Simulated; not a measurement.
# The cost of calculations on CH5NSeSi

CH5NSeSi (SMILES [SeH]C1N[SiH2]1) has 9 atoms, and is taken here as neutral and with spin multiplicity 1. A run at the CCSD(T)/def2-TZVPP level (222 basis functions) finished in 1.7 min, on 4 threads of an Arm Neoverse V2. Every run below took under five minutes.

Neighbour distances include: C–Se 1.93 Å, Si–N 1.72 Å, Si–C 1.83 Å, C–N 1.47 Å. Single points, computed with an electronic-structure code. Hardware for each run: 4 threads of an Arm Neoverse V2.

| Method | Basis | Energy (hartree) | Correlation energy (hartree) | HOMO–LUMO gap (eV) | Dipole (D) | Wall time | Notes |
| --- | --- | --- | --- | --- | --- | --- | --- |
| BLYP-D4 | def2-TZVPP (222 functions) | −2786.92651 | – | 3.87 | – | 1.8 s |  |
| revPBE-D4 | def2-TZVPP (222 functions) | −2786.65356 | – | 3.96 | – | 1.8 s |  |
| B97M-V | def2-TZVPP (222 functions) | −2786.39589 | – | 4.42 | – | 7.0 s |  |
| r²SCAN-D4 | def2-TZVPP (222 functions) | −2786.82572 | – | 4.45 | 2.47 | 4.3 s | also forces |
| BHLYP-D4 | def2-TZVPP (222 functions) | −2786.85070 | – | 7.72 | – | 2.7 s |  |
| HSE06-D4 | def2-TZVPP (222 functions) | −2786.39595 | – | 5.13 | – | 2.8 s |  |
| PBE0-D4 | def2-TZVPP (222 functions) | −2786.40506 | – | 5.90 | – | 2.6 s |  |
| B2PLYP | def2-TZVPP (222 functions) | −2786.33495 | – | – | – | 4.7 s | 16 frozen orbitals |
| MP2 | def2-QZVPP (423 functions) | −2785.17485 | −1.11141 | – | – | 18 s | 16 frozen orbitals |
| RPA@PBE | def2-TZVPP (222 functions) | −2785.19551 | −1.25014 | – | – | 4.0 s | 16 frozen orbitals |
| CCSD(T) | def2-TZVPP (222 functions) | −2784.84085 | −0.83876 | – | – | 1.7 min | 16 frozen orbitals |

On like hardware and at like settings, B2PLYP/def2-TZVPP took about 2.6 times as long as BLYP-D4/def2-TZVPP, RPA@PBE/def2-TZVPP about 2.2 times and CCSD(T)/def2-TZVPP about 56 times. No ratio to BLYP-D4/def2-TZVPP is drawn for r²SCAN-D4/def2-TZVPP or MP2/def2-QZVPP, since the runs differ in settings.

The CCSD(T)/def2-TZVPP run was launched with `dft run in.yaml --threads 4 --pin off --events-out ev --progress --plain --max-ram 10444MiB`.

Each time is the wall time of a single run on a host shared with other jobs, which makes it rough. The program was a development build of December 2026, and later builds may differ in speed. Unless noted, its times include a search for a lower state from other starts. The results hold for the settings shown, and need not be converged.
